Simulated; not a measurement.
# Timings for C2H3F3Se: r²SCANh and B3LYP5

C2H3F3Se (SMILES C[Se]C(F)(F)F) has 9 atoms, and is taken here as neutral and with spin multiplicity 3, which need not be its ground state. A run at the B3LYP5/ANO-RCC-VTZP level (235 basis functions) finished in 13 s, on 4 threads of an Arm Neoverse V2.

Neighbour distances: C–Se 1.94 to 1.95 Å, C–F 1.33 to 1.34 Å, C–H 1.09 Å. Single points, run with an electronic-structure code. Settings: unrestricted. Hardware for each run: 4 threads of an Arm Neoverse V2.

| Method | Basis | Energy (hartree) | Dipole (D) | Wall time | Notes |
| --- | --- | --- | --- | --- | --- |
| B3LYP5 | ANO-RCC-VTZP (235 functions) | −2807.51069 | 1.79 | 13 s | also forces |
| r²SCANh-D4 | cc-pVTZ (235 functions) | −2778.93504 | – | 36 s |  |

No cost ratio is given, since the runs differ in settings.

The B3LYP5/ANO-RCC-VTZP run was launched with `dft run in.yaml --threads 4 --pin off --events-out ev --progress --plain --max-ram 10444MiB`.

Times are wall-clock times, each measured once on a host shared with other jobs, which makes it rough. The times of the program are those of a development build of December 2026. Unless noted, its times include a search for a lower state from other starts. The results hold for the settings shown, and need not be converged.
